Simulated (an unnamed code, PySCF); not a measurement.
# The cost of calculations on C8H7

C8H7 (SMILES C#CC1=C[CH+]CC=C1) has 15 atoms, and is taken here with a charge of +1 and with spin multiplicity 1. A run at the CCSD(T)/def2-SVP level (147 basis functions) needed 32 s in the unnamed code, on 4 threads of an Arm Neoverse V1.

Neighbour distances: C–C 1.23 to 1.47 Å, C–H 1.09 to 1.12 Å. Single points, run with the unnamed code. Hardware for each run: 4 threads of an Arm Neoverse V1.

| Method | Basis | Energy (hartree) | Correlation energy (hartree) | HOMO–LUMO gap (eV) | Wall time | Notes |
| --- | --- | --- | --- | --- | --- | --- |
| PBE0 | def2-SVPD (216 functions) | −308.11354 | – | 4.38 | 6.0 s | also forces |
| MP2 | def2-TZVPP (346 functions) | −308.01228 | −1.22110 | – | 12 s | 8 frozen orbitals |
| CCSD(T) | def2-SVP (147 functions) | −307.57222 | −1.11608 | – | 32 s | 8 frozen orbitals |

No ratio to PBE0/def2-SVPD is drawn for MP2/def2-TZVPP or CCSD(T)/def2-SVP, since the runs differ in settings.

Another geometry was used too. Neighbour distances: C–C 1.21 to 1.46 Å, C–H 1.05 to 1.10 Å. NMR calculations, computed with PySCF 2.14.0 (with in-house routines). Settings: pcSseg-1 (171 functions); density fitting. Each run used 1 thread of an Arm Neoverse V2.

| Method | Mean C shielding (ppm) | Mean H shielding (ppm) | HOMO–LUMO gap (eV) | Notes |
| --- | --- | --- | --- | --- |
| OPBE | 51.3 | 24.05 | 2.70 |  |
| PBE0 | 44.4 | 24.16 | 4.49 | also field gradients and a triplet excitation |

Neighbour distances: C–C 1.21 to 1.46 Å, C–H 1.05 to 1.10 Å. Single point, computed with the unnamed code. Settings: def2-SVP (147 functions); no search from other starts. r²SCAN-D4 took 1.9 s on 4 threads of an Arm Neoverse V1. Result: energy −308.28976 hartree.

The CCSD(T)/def2-SVP run was launched with `dft run input.yaml --threads 4 --pin off --max-ram 7830MiB --events-out events.jsonl --progress --plain --runs-dir runs`.

Times are wall-clock times, each measured once on a shared host, where other jobs can slow it. The unnamed code was a development build of December 2026, and later builds may differ in speed. Unless noted, its times include a search for a lower state from other starts. The results hold for the settings shown, and need not be converged.
